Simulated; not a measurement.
# How long does r²SCAN take for C2H4AlGe?

C2H4AlGe has 8 atoms, and is taken here as neutral and with spin multiplicity 2. A run at the r²SCAN-D4/def2-SVP level (98 basis functions) took 6.3 s, on 2 threads of an Intel Xeon at 2.5 GHz (Skylake/Cascade Lake). Every run below took under ten seconds.

Neighbour distances include: Ge–C 1.93 Å, Al–C 2.04 to 2.11 Å, C–C 1.30 Å, Ge–H 1.62 Å. Single points, computed with an electronic-structure code. Settings: unrestricted. Each run used 2 threads of an Intel Xeon at 2.5 GHz (Skylake/Cascade Lake).

| Method | Basis | Energy (hartree) | Wall time | Notes |
| --- | --- | --- | --- | --- |
| r²SCAN-D4 | def2-SVP (98 functions) | −2397.45036 | 6.3 s | no search from other starts |
| HF | STO-3G (41 functions) | −2367.72867 | 4.2 s |  |

No ratio is drawn from the two times, since the runs differ in settings. ⟨S²⟩ of the unrestricted determinant reaches 1.00, against 0.75 for a pure spin state.

The r²SCAN-D4/def2-SVP run was launched with `dft run input.yaml --threads 2 --pin off --max-ram 4350MiB --events-out events.jsonl --progress --plain --runs-dir runs`.

Times are wall-clock times, each measured once on a host shared with other jobs, which makes it rough. The times of the program are those of a development build of December 2026. Unless noted, its times include a search for a lower state from other starts. The results hold for the settings shown, and need not be converged.
